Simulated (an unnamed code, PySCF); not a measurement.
# What r²SCAN and CCSD(T) cost for C5H3F3O

C5H3F3O (SMILES O=CC#CCC(F)(F)F) has 12 atoms, and is taken here as neutral and with spin multiplicity 1. A run at the CCSD(T)/def2-SVP level (141 basis functions) took 23 s in the unnamed code, on 2 threads of an Intel Xeon 6975P-C (Granite Rapids).

Neighbour distances: C–F 1.34 Å, C–O 1.21 Å, C–C 1.21 to 1.53 Å, C–H 1.10 to 1.12 Å. Single points, computed with the unnamed code. Each run used 2 threads of an Intel Xeon 6975P-C (Granite Rapids).

| Method | Basis | Energy (hartree) | Correlation energy (hartree) | Wall time | Notes |
| --- | --- | --- | --- | --- | --- |
| MP2 | def2-TZVPP (321 functions) | −566.18065 | −1.73908 | 11 s | 9 frozen orbitals |
| CCSD(T) | def2-SVP (141 functions) | −565.20389 | −1.44275 | 23 s | 9 frozen orbitals |

No cost ratio is given, since the runs differ in settings.

Another geometry was used too. Neighbour distances: C–F 1.34 Å, C–O 1.20 Å, C–C 1.20 to 1.52 Å, C–H 1.09 to 1.11 Å. NMR calculation, computed with PySCF 2.14.0 (with in-house routines). Settings: pcSseg-1 (168 functions); density fitting; B97-2. Result: mean C shielding 82.9 ppm, mean H shielding 26.48 ppm, HOMO–LUMO gap 5.69 eV.

Neighbour distances: C–F 1.34 Å, C–O 1.20 Å, C–C 1.20 to 1.52 Å, C–H 1.09 to 1.11 Å. Single point, computed with the unnamed code. Settings: def2-SVP (141 functions); no search from other starts. r²SCAN-D4 took 1.3 s on 2 threads of an Intel Xeon 6975P-C (Granite Rapids). Result: energy −566.31668 hartree, HOMO–LUMO gap 3.77 eV.

The CCSD(T)/def2-SVP run was launched with `dft run input.yaml --threads 2 --pin off --max-ram 5220MiB --events-out events.jsonl --progress --plain --runs-dir runs`.

Times are wall-clock times, each measured once on a shared host, where other jobs can slow it. The unnamed code was a development build of December 2026, and later builds may differ in speed. Unless noted, its times include a search for a lower state from other starts. Results belong to these settings; their convergence is not shown here.
